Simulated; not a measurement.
C3H9F3InP at 8 levels of theory: results, times and hardware

C3H9F3InP has 17 atoms, and is taken here as neutral and with spin multiplicity 1. A run at the RPA@PBE/def2-TZVP level (327 basis functions) finished in 20 s, on 4 threads of an Arm Neoverse V2, building on an earlier run. Every run below took under a minute.

Neighbour distances: In–C 2.18 to 2.19 Å, P–F 1.60 to 1.63 Å, C–H 1.10 Å. No bond of normal length joins C3H9In and PF3, which come within 2.63 Å. Single points, run with an electronic-structure code. Settings: def2-TZVP (327 functions); no search from other starts; core potential; started from an earlier run. Each run used 4 threads of an Arm Neoverse V2.

Method      Energy (hartree)  Correlation energy (hartree)  HOMO–LUMO gap (eV)  Dipole (D)  Wall time  Notes
PBE-D4      −950.44063        –                             3.74                1.33        6.0 s      also forces
r²SCAN-D4   −950.89075        –                             4.19                –           10 s
HF          −947.37985        –                             11.44               –           7.0 s
PBE0-D4     −950.48207        –                             5.81                –           9.5 s
r²SCAN0-D4  −950.79809        –                             6.11                –           14 s
PBE-QIDH    −950.12319        –                             –                   –           18 s       15 frozen orbitals
MP2         −949.09704        −1.71718                      –                   –           11 s       15 frozen orbitals
RPA@PBE     −949.93194        −2.66434                      –                   –           20 s       15 frozen orbitals

No ratio to PBE-D4 is drawn for the higher levels, since the runs differ in settings.

The RPA@PBE run was launched with:
    dft run in.yaml --threads 4 --pin off --events-out ev --progress --plain --max-ram 4787MiB

Times are wall-clock times, each measured once on a host shared with other jobs, which makes it rough. The program was a development build of December 2026, and later builds may differ in speed. Results belong to these settings; their convergence is not shown here.
